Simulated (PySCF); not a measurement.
# C5H18Si3 at 2 levels of theory: results, times and hardware

C5H18Si3 (SMILES CCC([SiH3])C([SiH3])[SiH2]C) has 26 atoms, and is taken here as neutral and with spin multiplicity 1. An NMR calculation at the PBE0/6-31G* level (160 basis functions) finished in 28 s in PySCF, on 1 thread of an Arm Neoverse V2.

Neighbour distances: Si–C 1.90 to 1.91 Å, C–C 1.52 to 1.54 Å, Si–H 1.46 to 1.47 Å, C–H 1.09 to 1.10 Å. NMR calculation, computed with PySCF 2.14.0 (with in-house routines). Settings: 6-31G* (160 functions); density fitting. PBE0 took 28 s on 1 thread of an Arm Neoverse V2. Result: mean C shielding 181.5 ppm, mean H shielding 29.95 ppm, HOMO–LUMO gap 8.25 eV.

Another geometry was used too. Neighbour distances: Si–C 1.90 to 1.92 Å, C–C 1.53 to 1.60 Å, Si–H 1.45 to 1.46 Å, C–H 1.09 to 1.11 Å. Single point, run with PySCF 2.14.0 (with in-house routines). Settings: 6-31+G* (192 functions); density fitting. r²SCAN took 52 s on 1 thread of an Arm Neoverse V2. Result: energy −1069.55615 hartree, HOMO–LUMO gap 6.64 eV, dipole 0.07 D.

Times are wall-clock times, each measured once on a host shared with other jobs, which makes it rough. Results belong to these settings; their convergence is not shown here.
